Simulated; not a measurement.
B23HO36 at 3 levels of theory: results, times and hardware

The system is a supercell of composition B23HO36 with a charge of −2 per cell. A run at the HSE06 level (60 atoms, 1×1×1 shifted k mesh) took 47 s, on 8 threads of an Intel Xeon Platinum 8488C (Sapphire Rapids), building on an earlier run. Every run below took under a minute.

Cell: 60 atoms, edges of 11.257, 11.257 and 9.429 Å, angles of 131.3°, 131.3° and 84°, 9.13 Å³ per atom. Single points with forces, computed with an electronic-structure code. Settings: no spin polarisation. Each run used 8 threads of an Intel Xeon Platinum 8488C (Sapphire Rapids).

Method  Basis                         k mesh         Gap (eV)  Largest force (eV/Å)  Wall time  Notes
PBEsol  PAW (an earlier set), 420 eV  2×2×2 shifted  5.50      0.064                 16 s       started from an earlier run; also populations and analysis of states
r²SCAN  PAW (an earlier set), 500 eV  1×1×1 shifted  6.53      0.614                 7.5 s
HSE06   PAW (an earlier set), 420 eV  1×1×1 shifted  7.66      0.782                 47 s       started from an earlier run; also populations and analysis of states

No ratio to PBEsol is drawn for r²SCAN or HSE06, since the runs differ in settings.

The HSE06 run was launched with:
    dft run input.yaml --threads 8 --pin off --max-ram 18841MiB --backend cpu --events-out ev --progress --plain --runs-dir out

Each time is the wall time of a single run on a host shared with other jobs, which makes it rough. The times of the program are those of a development build of December 2026. Gaps lie between the cell's highest filled and lowest empty level on the k mesh. The 1×1×1 and 2×2×2 meshes are coarse, and a denser one would cost more. The results hold for the settings shown, and need not be converged.
